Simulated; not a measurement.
# How long does r²SCAN take for IrPt2Si4?

The system is a crystal of composition IrPt2Si4. A run at the r²SCAN level (7 atoms, 12×12×4 k mesh) finished in 33 s, on 1 thread of an Intel Xeon Platinum 8488C (Sapphire Rapids).

Cell: 7 atoms, space group P-6m2, edges of 3.620, 3.620 and 10.410 Å, angles of 90°, 90° and 120°, 16.88 Å³ per atom. Single points with forces and stress, run with an electronic-structure code. Settings: no spin polarisation. Each one ran with 1 thread of an Intel Xeon Platinum 8488C (Sapphire Rapids).

| Method | Basis | k mesh | Gap (eV) | Pressure (GPa) | Largest force (eV/Å) | Wall time |
| --- | --- | --- | --- | --- | --- | --- |
| PBE | PAW, 420 eV | 6×6×2 | none | 0.0 | 0.052 | 3.7 s |
| r²SCAN | PAW, 500 eV | 12×12×4 | none | −3.6 | 0.228 | 33 s |

No ratio is drawn from the two times, since the runs differ in settings.

The r²SCAN run was launched with `dft run input.yaml --threads 1 --pin off --max-ram 2560MiB --backend cpu --events-out ev --progress --plain --runs-dir out`.

Each time is the wall time of a single run on a shared host, where other jobs can slow it. The program was a development build of December 2026, and later builds may differ in speed. Results belong to these settings; their convergence is not shown here.
